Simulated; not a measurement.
# How long does B3LYP take for AlBNH5O?

AlBNH5O has 9 atoms, and is taken here as neutral and with spin multiplicity 1. A geometry optimisation at the B3LYP/def2-SVP level (85 basis functions) finished in 2.4 min, on 1 thread of an AMD EPYC (Zen 3). Every run below took under five minutes.

Neighbour distances at the start include: Al–O 1.81 Å, Al–N 1.94 Å, Al–B 2.53 Å, B–O 1.40 Å. Geometry optimisations, computed with an electronic-structure code. Settings: def2-SVP (85 functions).

| Method | Energy (hartree) | Dipole (D) | Wall time | Hardware | Notes |
| --- | --- | --- | --- | --- | --- |
| PBE-D4 | −399.84618 | 2.73 | 41 s | 2 threads, Arm Neoverse V1 |  |
| B3LYP | −400.21385 | 2.54 | 2.4 min | 1 thread, AMD EPYC (Zen 3) | no search from other starts |

No ratio is drawn from the two times, since the runs differ in hardware and settings.

The B3LYP run was launched with `dft run input.yaml --threads 1 --pin off --max-ram 2048MiB --backend cpu --events-out ev --progress --plain --runs-dir out`.

Times are wall-clock times, each measured once on a shared host, where other jobs can slow it. The times of the program are those of a development build of December 2026. Unless noted, its times include a search for a lower state from other starts. Results belong to these settings; their convergence is not shown here.
